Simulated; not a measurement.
# Mg3BSn3N at 2 levels of theory: results, times and hardware

The system is a crystal of composition Mg3BSn3N. A run at the r²SCAN level (8 atoms, 6×6×6 k mesh) needed 47 s, on 1 thread of an Intel Xeon Platinum 8259CL (Cascade Lake).

Cell: 8 atoms, space group R3m, edges of 5.671 Å, angles of 101.1°, 21.31 Å³ per atom. Single points with forces and stress, computed with an electronic-structure code. Settings: a 6×6×6 k mesh; no spin polarisation. Each run used 1 thread of an Intel Xeon Platinum 8259CL (Cascade Lake).

| Method | Basis | Gap (eV) | Pressure (GPa) | Largest force (eV/Å) | Wall time |
| --- | --- | --- | --- | --- | --- |
| PBE | PAW, 420 eV | none | 0.0 | 0.034 | 24 s |
| r²SCAN | PAW, 500 eV | none | −1.4 | 0.137 | 47 s |

No cost ratio is given, since the runs differ in settings.

The r²SCAN run was launched with `dft run input.yaml --threads 1 --pin off --max-ram 2560MiB --backend cpu --events-out ev --progress --plain --runs-dir out`.

Each time is the wall time of a single run on a host shared with other jobs, which makes it rough. The program was a development build of December 2026, and later builds may differ in speed. Results belong to these settings; their convergence is not shown here.
